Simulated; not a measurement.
# B7H7O: results and run times by method

B7H7O has 15 atoms, and is taken here with a charge of −2 and with spin multiplicity 1. A run at the CCSD(T)/def2-SVPD level (219 basis functions) took 3.2 min, on 4 threads of an Intel Xeon at 2.5 GHz, building on an earlier run.

Neighbour distances: B–O 1.46 Å, B–B 1.66 to 1.83 Å, O–H 0.96 Å, B–H 1.22 to 1.23 Å. Single points, computed with an electronic-structure code. Settings: no search from other starts. Each run used 4 threads of an Intel Xeon at 2.5 GHz.

| Method | Basis | Energy (hartree) | Correlation energy (hartree) | HOMO–LUMO gap (eV) | Wall time | Notes |
| --- | --- | --- | --- | --- | --- | --- |
| LDA | def2-TZVPD (362 functions) | −251.02180 | – | 2.33 | 6.5 s | started from an earlier run |
| PBE-D4 | def2-TZVPD (362 functions) | −253.17726 | – | 2.13 | 10 s | started from an earlier run |
| r²SCAN-D4 | def2-TZVPD (362 functions) | −253.38119 | – | 2.76 | 18 s | started from an earlier run; also forces |
| HF | 6-31G (86 functions) | −251.50975 | – | 12.90 | 1.3 s |  |
| CAM-B3LYP-D4 | def2-TZVPD (362 functions) | −253.36627 | – | 5.06 | 22 s | started from an earlier run |
| LC-ωPBE | def2-TZVPD (362 functions) | −253.34576 | – | 6.81 | 16 s | started from an earlier run |
| PBE0-D4 | def2-TZVPD (362 functions) | −253.22250 | – | 3.54 | 15 s | started from an earlier run |
| MP2 | def2-TZVPD (362 functions) | −252.80233 | −1.06932 | – | 35 s | 8 frozen orbitals; started from an earlier run |
| RPA@PBE | def2-TZVPD (362 functions) | −253.39087 | −1.71661 | – | 34 s | 8 frozen orbitals; started from an earlier run |
| CCSD(T) | def2-SVPD (219 functions) | −252.49083 | −1.01361 | – | 3.2 min | 8 frozen orbitals; started from an earlier run |

No ratio to PBE-D4/def2-TZVPD is drawn for the higher levels, because of different settings or a start from an earlier run. The highest filled level lies above zero in at least one run, where the extra charge is then held only by the finite basis.

Neighbour distances at the start: B–O 1.56 Å, B–B 1.63 to 1.81 Å, O–H 0.96 Å, B–H 1.25 to 1.26 Å. Geometry optimisations, run with an electronic-structure code. Settings: def2-SVPD (219 functions); no search from other starts.

| Method | Energy (hartree) | HOMO–LUMO gap (eV) | Wall time | Hardware |
| --- | --- | --- | --- | --- |
| r²SCAN-D4 | −253.12230 | 3.44 | 23 s | 4 threads, Arm Neoverse V1 |
| PBE0-D4 | −252.97318 | 4.24 | 37 s | 4 threads, Intel Xeon at 2.5 GHz |

No ratio is drawn from the two times, since the runs differ in hardware. The highest filled level lies above zero in at least one run, where the extra charge is then held only by the finite basis.

The CCSD(T)/def2-SVPD run was launched with `dft run in.yaml --threads 4 --pin off --events-out ev --progress --plain --max-ram 4787MiB`.

Each time is the wall time of a single run on a shared host, where other jobs can slow it. The program was a development build of December 2026, and later builds may differ in speed. Results belong to these settings; their convergence is not shown here.
